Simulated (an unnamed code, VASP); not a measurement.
# Timings for Si127O: HSE06 and more

The system is a supercell of composition Si127O. A run at the HSE06 level (128 atoms, 1×1×1 shifted k mesh) needed 86 s in the unnamed code, on one NVIDIA GB300 GPU and 8 threads of an Arm Neoverse V2.

Cell: 128 atoms, edges of 15.366 Å, angles of 60°, 20.04 Å³ per atom. Single points with forces, populations and analysis of states, computed with the unnamed code. Settings: a 1×1×1 shifted k mesh; no spin polarisation; symmetry off. Each one ran with one NVIDIA GB300 GPU and 8 threads of an Arm Neoverse V2.

| Method | Basis | Gap (eV) | Largest force (eV/Å) | Wall time |
| --- | --- | --- | --- | --- |
| r²SCAN | PAW, 500 eV | 0.81 | 0.194 | 15 s |
| HSE06 | PAW, 420 eV | 1.18 | 0.261 | 86 s |

No ratio is drawn from the two times, since the runs differ in settings. At one k point in this cell, the results of HSE06 may be off.

Cell: 128 atoms, edges of 15.366 Å, angles of 60°, 20.04 Å³ per atom. Its atoms' positions may differ from those above. Single point with forces, stress and fields on a grid, run with VASP 6.6.1. Settings: plane waves to 520 eV with PAW (O, Si); a 1×1×1 shifted k mesh; no spin polarisation; symmetry off; PBEsol with 4 MPI ranks on an Intel Xeon Platinum 8259CL (Cascade Lake). Result: gap 0.64 eV, pressure 0.1 GPa, largest force 0.046 eV/Å.

The HSE06 run was launched with `dft run in.yaml --threads 8 --pin off --max-ram 118750MiB --runs-dir r --events-out ev --progress --plain --backend cuda --devices 0,`.

Each time is the wall time of a single run on a shared host, where other jobs can slow it. Other jobs may have used the GPU too. The times of the unnamed code are those of a development build of December 2026. Gaps lie between the cell's highest filled and lowest empty level on the k mesh. Results belong to these settings; their convergence is not shown here.
